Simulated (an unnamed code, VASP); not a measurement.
# How long does r²SCAN take for GaSn7O16?

The system is a supercell of composition GaSn7O16. A run at the r²SCAN+U level (24 atoms, 3×3×3 shifted k mesh) needed 6.5 min in VASP, on one NVIDIA H100 GPU and 4 MPI ranks on an AMD EPYC 7R13 (Zen 3).

Starting cell: 24 atoms, edges of 6.827, 6.827 and 8.077 Å, angles of 115°, 115° and 90°, 12.58 Å³ per atom. Relaxation of the atoms, computed with the unnamed code. Further output: populations and fields on a grid. Settings: plane waves to 420 eV with PAW; a 3×3×3 k mesh; spin-polarised; PBE. Result: no gap, net moment 0.19 μB.

Another structure of this composition: 24 atoms, edges of 6.663, 6.663 and 6.219 Å, angles of 90°, 11.50 Å³ per atom. Single point with forces, stress and populations, computed with VASP 6.6.1. Settings: plane waves to 580 eV with PAW (Ga_d, O, Sn_d); a 3×3×3 shifted k mesh; spin-polarised. r²SCAN+U (U = 8.53 eV on O) took 6.5 min on one NVIDIA H100 GPU and 4 MPI ranks on an AMD EPYC 7R13 (Zen 3). Result: gap 2.64 eV, pressure 8.2 GPa, largest force 5.017 eV/Å, net moment 1.00 μB.

The forces show that the atoms are well away from equilibrium. The time of r²SCAN+U includes a first step with PBE, which took 3.5 min. A busy host probably lengthened the run of r²SCAN+U.

Each step of the r²SCAN+U run was launched with `mpirun -np 4 vasp_std > vasp.out`.

Each time is the wall time of a single run on a host shared with other jobs, which makes it rough. Other jobs may have used the GPU too. The unnamed code was a development build of December 2026. Gaps lie between the cell's highest filled and lowest empty level on the k mesh. The results hold for the settings shown, and need not be converged.
